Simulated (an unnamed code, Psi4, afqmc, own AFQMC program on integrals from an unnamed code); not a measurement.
Timings for SiN2H4: PBE and more

SiN2H4 (SMILES N[Si]N) has 7 atoms, and is taken here as neutral and with spin multiplicity 1.

Neighbour distances: Si–N 1.72 Å, N–H 1.01 Å. Single points, run with the unnamed code.

Method      Basis                       Energy (hartree)  Correlation energy (hartree)  HOMO–LUMO gap (eV)  Dipole (D)  Wall time  Hardware                                            Notes
BLYP-D4     def2-TZVPP (160 functions)  −401.47545        –                             4.21                –           0.80 s     4 threads, Arm Neoverse V1
revPBE-D4   def2-TZVPP (160 functions)  −401.41756        –                             4.20                –           0.80 s     4 threads, Arm Neoverse V1
B97M-V      def2-TZVPP (160 functions)  −401.40531        –                             4.62                –           3.0 s      4 threads, Arm Neoverse V1
r²SCAN-D4   def2-TZVPP (160 functions)  −401.40919        –                             4.50                2.36        1.7 s      4 threads, Arm Neoverse V1                          also forces
HSE06-D4    def2-TZVPP (160 functions)  −401.23860        –                             5.30                –           1.1 s      4 threads, Arm Neoverse V1
PBE0-D4     def2-TZVPP (160 functions)  −401.25104        –                             6.07                –           0.95 s     4 threads, Arm Neoverse V1
r²SCAN0-D4  def2-TZVPP (160 functions)  −401.38978        –                             6.27                –           1.6 s      4 threads, Arm Neoverse V1
PBE-QIDH    def2-TZVPP (160 functions)  −401.14539        –                             –                   –           1.6 s      4 threads, Arm Neoverse V1                          7 frozen orbitals
MP2         def2-QZVPP (304 functions)  −400.84690        −0.57363                      –                   –           4.7 s      4 threads, Arm Neoverse V1                          7 frozen orbitals
RPA@PBE     def2-TZVPP (160 functions)  −401.09875        −0.87445                      –                   –           1.8 s      4 threads, Arm Neoverse V1                          7 frozen orbitals
CCSD(T)     def2-TZVPP (160 functions)  −400.84071        −0.58237                      –                   –           9.0 s      4 threads, Arm Neoverse V1                          7 frozen orbitals
CCSD(T)     def2-QZVPP (304 functions)  −400.89108        −0.61781                      –                   –           11 s       1 × NVIDIA H100 + 2 threads, AMD EPYC 7R13 (Zen 3)  7 frozen orbitals

With matching settings and hardware, PBE-QIDH/def2-TZVPP took about 0.54 times as long as B97M-V/def2-TZVPP, RPA@PBE/def2-TZVPP about 0.59 times and CCSD(T)/def2-TZVPP about 3.0 times. A ratio under one can come from fewer iterations or a quieter host. No ratio to B97M-V/def2-TZVPP is drawn for PBE0-D4/def2-TZVPP, MP2/def2-QZVPP or CCSD(T)/def2-QZVPP, because of different hardware or settings or a very short run. MP2/def2-QZVPP gives 93 % of the correlation energy of CCSD(T)/def2-QZVPP.

Another geometry was used too. Neighbour distances: Si–N 1.73 Å, N–H 1.01 to 1.02 Å. Single point, run with afqmc (an in-house AFQMC program). Settings: def2-TZVP (123 functions); 18 correlated electrons; integrals made beforehand. AFQMC/HF (phaseless, with the HF trial state; statistical error 1.37 millihartree) result: energy −400.83104 hartree.

Another geometry was used too. Neighbour distances: Si–N 1.72 Å, N–H 1.00 to 1.01 Å. Single points, computed with Psi4 1.11. Each one ran with 1 thread of an Intel Xeon 6975P-C (Granite Rapids).

Method   Basis                        Energy (hartree)  Correlation energy (hartree)  HOMO–LUMO gap (eV)  Dipole (D)  Notes
BLYP     aug-cc-pVDZ (109 functions)  −401.41217        –                             4.14                2.10
TPSS     aug-cc-pVDZ (109 functions)  −401.48298        –                             4.32                2.28        also forces
M06-2X   aug-cc-pVDZ (109 functions)  −401.38455        –                             7.28                2.11        also forces
CCSD(T)  3-21G (39 functions)         −398.35708        −0.28900                      –                   –           7 frozen orbitals

With matching settings and hardware, M06-2X/aug-cc-pVDZ took about as long as TPSS/aug-cc-pVDZ. No ratio to TPSS/aug-cc-pVDZ is drawn for CCSD(T)/3-21G, since the runs differ in settings.

Neighbour distances at the start: Si–N 1.63 to 1.66 Å, N–H 0.99 to 1.07 Å. Geometry optimisations, run with the unnamed code. Settings: def2-SVP (66 functions).

Method    Energy (hartree)  Dipole (D)  Wall time  Hardware
PBE-D4    −400.97592        2.42        4.1 s      4 threads, Arm Neoverse V1
B3LYP-D4  −401.28314        2.30        17 s       1 thread, Arm Neoverse V2
PBE0      −401.00526        2.43        51 s       1 × NVIDIA H100 + 1 thread, AMD EPYC 7R13 (Zen 3)

No ratio to PBE-D4 is drawn for B3LYP-D4 or PBE0, since the runs differ in hardware and settings. A busy host probably lengthened the run of PBE0.

The AFQMC/HF/def2-TZVP run was launched with:
    afqmc ham --method phaseless --trial hf --walkers 2300 --populations 20 --least-time 40 --time-step 0.005 --steps-per-block 20 --equilibration-blocks 112 --max-blocks 4000 --target-error 0.0013 --factor-cut 1e-05 --seed 3797 --taylor-order 6

Times are wall-clock times, each measured once on a host shared with other jobs, which makes it rough. Other jobs may have used the GPU too. The unnamed code was a development build of December 2026, and later builds may differ in speed. Unless noted, its times include a search for a lower state from other starts. The results hold for the settings shown, and need not be converged.
